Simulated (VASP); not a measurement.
# The cost of calculations on RhCl4

The system is a crystal of composition RhCl4. A run at the r²SCAN level (5 atoms, 6×6×6 k mesh) finished in 9.8 min in VASP, with 1 MPI rank on an AMD EPYC (Zen 5). Every run below took under ten minutes.

Cell: 5 atoms, space group P-42m, edges of 5.831, 5.831 and 4.909 Å, angles of 90°, 33.39 Å³ per atom. Single points with forces and stress, computed with VASP 6.6.1. Settings: a 6×6×6 k mesh; no spin polarisation.

| Method | Basis | Gap (eV) | Pressure (GPa) | Largest force (eV/Å) | Wall time | Hardware |
| --- | --- | --- | --- | --- | --- | --- |
| PBE | PAW (Cl, Rh_pv), 520 eV | none | −0.1 | 0.047 | 3.2 min | 1 MPI rank, Intel Xeon 6975P-C (Granite Rapids) |
| r²SCAN | PAW (Cl, Rh_pv), 550 eV | none | −1.0 | 0.236 | 9.8 min | 1 MPI rank, AMD EPYC (Zen 5) |

No cost ratio is given, since the runs differ in hardware and settings. The time of r²SCAN includes a first step with PBE, which took 3.0 min.

Each step of the r²SCAN run was launched with `mpirun -np 1 vasp_std > vasp.out`.

Times are wall-clock times, each measured once on a host shared with other jobs, which makes it rough. Results belong to these settings; their convergence is not shown here.
